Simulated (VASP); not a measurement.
# CrCo: results and run times by method

The system is a crystal of composition CrCo. A relaxation of cell and atoms at the r²SCAN level (2 atoms, 10×10×10 k mesh) needed 55 min in VASP, with 1 MPI rank on an Intel Xeon Platinum 8375C (Ice Lake).

Cell: 2 atoms, space group F-43m, edges of 3.553 Å, angles of 60°, 15.85 Å³ per atom. Single points with populations, run with VASP 6.6.1. Settings: a 20×20×20 k mesh; spin-polarised.
- PBE (plane waves to 520 eV with PAW (Co, Cr_pv)): 5.3 min with 1 MPI rank on an Intel Xeon Platinum 8488C (Sapphire Rapids); no gap, pressure −0.2 GPa, net moment 1.03 μB
- PBEsol (plane waves to 600 eV with PAW (Co, Cr_pv)): 3.4 min with 1 MPI rank on an Intel Xeon; no gap, pressure −6.1 GPa, net moment 1.03 μB

No ratio is drawn from the two times, since the runs differ in hardware and settings.

Starting cell: 2 atoms, space group F-43m, edges of 3.288 Å, angles of 60°, 12.57 Å³ per atom. Relaxation of cell and atoms, computed with VASP 6.6.1. Further output: populations. Settings: plane waves to 600 eV with PAW (Co, Cr_pv); a 10×10×10 k mesh; spin-polarised. r²SCAN took 55 min with 1 MPI rank on an Intel Xeon Platinum 8375C (Ice Lake). Result: relaxed volume 16.62 Å³/atom, no gap, net moment 1.54 μB.

The r²SCAN run was launched with `mpirun -np 1 vasp_std > vasp.out`.

Each time is the wall time of a single run on a host shared with other jobs, which makes it rough. Results belong to these settings; their convergence is not shown here.
